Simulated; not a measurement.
# What PBE and CCSD(T) cost for C2H4BS

C2H4BS has 8 atoms, and is taken here with a charge of −1 and with spin multiplicity 1. A run at the CCSD(T)/def2-TZVPPD level (230 basis functions) finished in 36 s, on 2 threads of an AMD EPYC 9R45 (Zen 5).

Neighbour distances include: C–S 1.69 Å, B–S 1.81 Å, B–C 1.31 Å, S–H 1.40 Å. Single points, run with an electronic-structure code. Settings: def2-TZVPPD (230 functions). Each run used 2 threads of an AMD EPYC 9R45 (Zen 5).
- PBE-D4: 1.1 s; energy −501.28120 hartree
- r²SCAN-D4: 1.8 s; energy −501.49612 hartree
- B3LYP-D4: 1.6 s; energy −501.62809 hartree
- PBE0-D4: 1.4 s; energy −501.31799 hartree, HOMO–LUMO gap 3.78 eV
- ωB97M-V: 4.3 s; energy −501.50964 hartree
- CCSD(T) (8 frozen orbitals): 36 s; energy −500.86911 hartree, correlation energy −0.71024 hartree

With matching settings and hardware, r²SCAN-D4 took about 1.6 times as long as PBE-D4, ωB97M-V about 3.7 times and CCSD(T) about 31 times.

The CCSD(T) run was launched with `dft run in.yaml --threads 2 --pin off --events-out ev --progress --plain --max-ram 4352MiB`.

Times are wall-clock times, each measured once on a host shared with other jobs, which makes it rough. The program was a development build of December 2026, and later builds may differ in speed. Unless noted, its times include a search for a lower state from other starts. Results belong to these settings; their convergence is not shown here.
